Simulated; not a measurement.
# Timings for Li2CN2: PBE, r²SCAN and more

The system is a crystal of composition Li2CN2. A run at the r²SCAN level (5 atoms, 10×10×10 k mesh) needed 14 s, on 1 thread of an Arm Neoverse V1, building on an earlier run. Every run below took under a minute.

Starting cell: 5 atoms, space group I4/mmm, edges of 5.086 Å, angles of 137.3°, 137.3° and 62°, 11.97 Å³ per atom. Relaxations of cell and atoms, run with an electronic-structure code. Settings: plane waves to 420 eV with PAW; a 10×10×10 k mesh; no spin polarisation. Each run used 1 thread of an Arm Neoverse V1.

| Method | Relaxed volume (Å³/atom) | Gap (eV) | Wall time |
| --- | --- | --- | --- |
| PBE-D3(BJ) | 11.70 | 3.82 | 37 s |
| PBEsol | 11.64 | 3.64 | 42 s |

No cost ratio is given, because of possibly different numbers of steps.

The cell is the same as at the start above. Single point with analysis of states, computed with an electronic-structure code. Settings: plane waves to 500 eV with PAW; a 10×10×10 k mesh; no spin polarisation; started from an earlier run. r²SCAN took 14 s on 1 thread of an Arm Neoverse V1. Result: gap 4.04 eV.

The r²SCAN run was launched with `dft run input.yaml --threads 1 --pin off --max-ram 2560MiB --backend cpu --events-out ev --progress --plain --runs-dir out`.

Each time is the wall time of a single run on a shared host, where other jobs can slow it. The program was a development build of December 2026, and later builds may differ in speed. Gaps are read on the k mesh, which can miss the band edges. Results belong to these settings; their convergence is not shown here.
